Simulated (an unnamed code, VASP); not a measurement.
# In2Se3 at 3 levels of theory: results, times and hardware

The system is a slab of composition In2Se3. A run at the HSE06 level (5 atoms, 6×6×1 k mesh) took 68 min in VASP, with 1 MPI rank on an Intel Xeon.

Cell: 5 atoms, edges of 4.050, 4.050 and 26.600 Å, angles of 90°, 90° and 120°. Single points with forces and stress, run with VASP 6.6.1. Settings: no spin polarisation.
- PBE (plane waves to 400 eV with PAW (In_d, Se); 12×12×1 mesh): 5.8 min with 1 MPI rank on an Intel Xeon (Emerald Rapids); gap 0.85 eV, largest force 0.289 eV/Å
- r²SCAN+rVV10 (plane waves to 440 eV with PAW (In_d, Se); 12×12×1 mesh): 22 min with 1 MPI rank on an Intel Xeon; gap 1.19 eV, largest force 0.024 eV/Å
- HSE06 (plane waves to 400 eV with PAW (In_d, Se); 6×6×1 mesh; also fields on a grid): 68 min with 1 MPI rank on an Intel Xeon; gap 1.57 eV, largest force 0.096 eV/Å

No ratio to PBE is drawn for r²SCAN+rVV10 or HSE06, since the runs differ in hardware and settings. The times of r²SCAN+rVV10 and HSE06 include a first step with PBE, which took 3.3 min and 78 s.

The cell is the same as above. Single points, computed with the unnamed code. Settings: no spin polarisation. Each run used 2 threads of an AMD EPYC 9R45 (Zen 5).
- PBE (plane waves to 420 eV with PAW (an earlier set); 12×12×1 mesh; also forces): gap 0.86 eV, largest force 0.282 eV/Å
- r²SCAN+rVV10 (plane waves to 500 eV with PAW (an earlier set); 12×12×1 mesh; also forces and fields on a grid): gap 1.21 eV, largest force 0.027 eV/Å
- HSE06 (plane waves to 420 eV with PAW (an earlier set); 6×6×1 mesh; also fields on a grid): gap 1.57 eV

No ratio to PBE is drawn for r²SCAN+rVV10 or HSE06, since the runs differ in settings.

Each step of the HSE06 (VASP) run was launched with `mpirun -np 1 vasp_std > vasp.out`.

Each time is the wall time of a single run on a shared host, where other jobs can slow it. The unnamed code was a development build of December 2026. Gaps lie between the cell's highest filled and lowest empty level on the k mesh. Results belong to these settings; their convergence is not shown here.
